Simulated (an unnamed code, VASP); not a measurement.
# The cost of calculations on PdSb2S4

The system is a crystal of composition PdSb2S4. A relaxation of cell and atoms at the r²SCAN+rVV10 level (7 atoms, 6×6×6 k mesh) finished in 5.2 min in the unnamed code, on 4 threads of an AMD EPYC (Zen 3).

Starting cell: 7 atoms, space group I-4, edges of 7.227 Å, angles of 137.3°, 137.3° and 62°, 24.52 Å³ per atom. Relaxation of cell and atoms, computed with the unnamed code. Settings: plane waves to 500 eV with PAW; a 6×6×6 k mesh; no spin polarisation. r²SCAN+rVV10 took 5.2 min on 4 threads of an AMD EPYC (Zen 3). Result: relaxed volume 24.76 Å³/atom, gap 0.46 eV.

The cell is the same as at the start above. Single point with forces and stress, run with VASP 6.6.1. Settings: plane waves to 500 eV with PAW (Pd, S, Sb); a 6×6×6 k mesh; no spin polarisation; PBEsol with 1 MPI rank on an Intel Xeon. Result: gap 0.17 eV, pressure 0.0 GPa, largest force 0.012 eV/Å.

The r²SCAN+rVV10 run was launched with `dft run input.yaml --threads 4 --pin off --max-ram 4608MiB --backend cpu --events-out ev --progress --plain --runs-dir out`.

Each time is the wall time of a single run on a shared host, where other jobs can slow it. The unnamed code was a development build of December 2026, and later builds may differ in speed. Gaps are read on the k mesh, which can miss the band edges. The results hold for the settings shown, and need not be converged.
